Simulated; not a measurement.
# What PBE and PBE0 cost for NaSb2

NaSb2 has 3 atoms, and is taken here with a charge of −1 and with spin multiplicity 3, which need not be its ground state. A run at the PBE0-D4/def2-TZVPD level (147 basis functions) needed 14 s, on 4 threads of an Arm Neoverse V1.

Neighbour distances: Sb–Sb 2.59 Å, Na–Sb 3.02 Å. Single points, computed with an electronic-structure code. Settings: def2-TZVPD (147 functions); unrestricted; no search from other starts; core potential. Each one ran with 4 threads of an Arm Neoverse V1.

| Method | Energy (hartree) | Wall time | Notes |
| --- | --- | --- | --- |
| PBE-D4 | −642.77218 | 3.1 s | started from an earlier run |
| r²SCAN-D4 | −643.04799 | 7.5 s | started from an earlier run |
| PBE0-D4 | −642.80120 | 14 s |  |

No ratio to PBE-D4 is drawn for r²SCAN-D4 or PBE0-D4, because of different settings or a start from an earlier run. The highest filled level lies above zero in at least one run, where the extra charge is then held only by the finite basis.

The PBE0-D4 run was launched with `dft run in.yaml --threads 4 --pin off --events-out ev --progress --plain --max-ram 3916MiB`.

Each time is the wall time of a single run on a host shared with other jobs, which makes it rough. The program was a development build of December 2026, and later builds may differ in speed. The results hold for the settings shown, and need not be converged.
